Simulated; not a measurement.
How long does PBE0 take for BPH5OCl?

BPH5OCl has 9 atoms, and is taken here as neutral and with spin multiplicity 1. A geometry optimisation at the PBE0/6-31G* level (78 basis functions) took 2.5 min, on 1 thread of an Arm Neoverse V1. Every run below took under five minutes.

Neighbour distances at the start include: B–P 1.92 Å, B–O 1.35 Å, Cl–H 1.33 Å, P–H 1.42 Å. No bond of normal length joins BPH4O and HCl, which come within 2.25 Å. Geometry optimisation, run with an electronic-structure code. Settings: 6-31G* (78 functions). PBE0 took 2.5 min on 1 thread of an Arm Neoverse V1. Result: energy −904.22711 hartree, dipole 3.70 D.

Neighbour distances at the start include: B–P 1.92 Å, B–O 1.37 Å, Cl–H 1.34 Å, P–H 1.43 Å. No bond of normal length joins BPH4O and HCl, which come within 2.23 Å. Geometry optimisation, computed with an electronic-structure code. Settings: 6-31G* (78 functions). revPBE took 2.8 min on 1 thread of an Arm Neoverse N1. Result: energy −904.44529 hartree, dipole 3.45 D.

The PBE0 run was launched with:
    dft run input.yaml --threads 1 --pin off --max-ram 2048MiB --backend cpu --events-out ev --progress --plain --runs-dir out

Times are wall-clock times, each measured once on a shared host, where other jobs can slow it. The times of the program are those of a development build of December 2026. Unless noted, its times include a search for a lower state from other starts. Results belong to these settings; their convergence is not shown here.
